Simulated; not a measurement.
# AlSi2H4F: results and run times by method

AlSi2H4F has 8 atoms, and is taken here with a charge of −1 and with spin multiplicity 2. A run at the revPBE0/6-31++G** level (108 basis functions) took 14 s, on 2 threads of an Arm Neoverse V1. Every run below took under a minute.

Neighbour distances include: Si–Si 2.28 Å, Al–Si 2.35 to 2.41 Å, Si–F 1.61 Å, Si–H 1.48 to 1.58 Å. Single points with forces, computed with an electronic-structure code. Settings: unrestricted. Hardware for each run: 2 threads of an Arm Neoverse V1.

| Method | Basis | Energy (hartree) | Wall time |
| --- | --- | --- | --- |
| PBEsol-D3(BJ) | STO-3G (36 functions) | −909.81913 | 1.8 s |
| revPBE0 | 6-31++G** (108 functions) | −923.42560 | 14 s |

No ratio is drawn from the two times, since the runs differ in settings.

The revPBE0/6-31++G** run was launched with `dft run in.yaml --threads 2 --pin off --events-out ev --progress --plain --max-ram 4352MiB`.

Times are wall-clock times, each measured once on a shared host, where other jobs can slow it. The program was a development build of December 2026, and later builds may differ in speed. Unless noted, its times include a search for a lower state from other starts. Results belong to these settings; their convergence is not shown here.
